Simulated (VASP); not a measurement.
Na2LiN: results and run times by method

The system is a crystal of composition Na2LiN. A run at the r²SCAN level (4 atoms, 6×6×4 k mesh) finished in 3.1 min in VASP, with 1 MPI rank on an Intel Xeon Platinum 8375C (Ice Lake).

Cell: 4 atoms, space group P6/mmm, edges of 4.000, 4.000 and 4.200 Å, angles of 90°, 90° and 120°, 14.55 Å³ per atom. Single points with forces and stress, computed with VASP 6.6.1. Settings: no spin polarisation. Each one ran with 1 MPI rank on an Intel Xeon Platinum 8375C (Ice Lake).

Method      Basis                          k mesh  Gap (eV)  Pressure (GPa)  Wall time
PBE-D3(BJ)  PAW (Li_sv, N, Na_pv), 750 eV  9×9×6   none      6.3             66 s
r²SCAN      PAW (Li_sv, N, Na_pv), 830 eV  6×6×4   0.07      7.6             3.1 min

No ratio is drawn from the two times, since the runs differ in settings. The time of r²SCAN includes a first step with PBE, which took 35 s.

Each step of the r²SCAN run was launched with:
    mpirun -np 1 vasp_std > vasp.out

Times are wall-clock times, each measured once on a shared host, where other jobs can slow it. Gaps are read on the k mesh, which can miss the band edges. The results hold for the settings shown, and need not be converged.
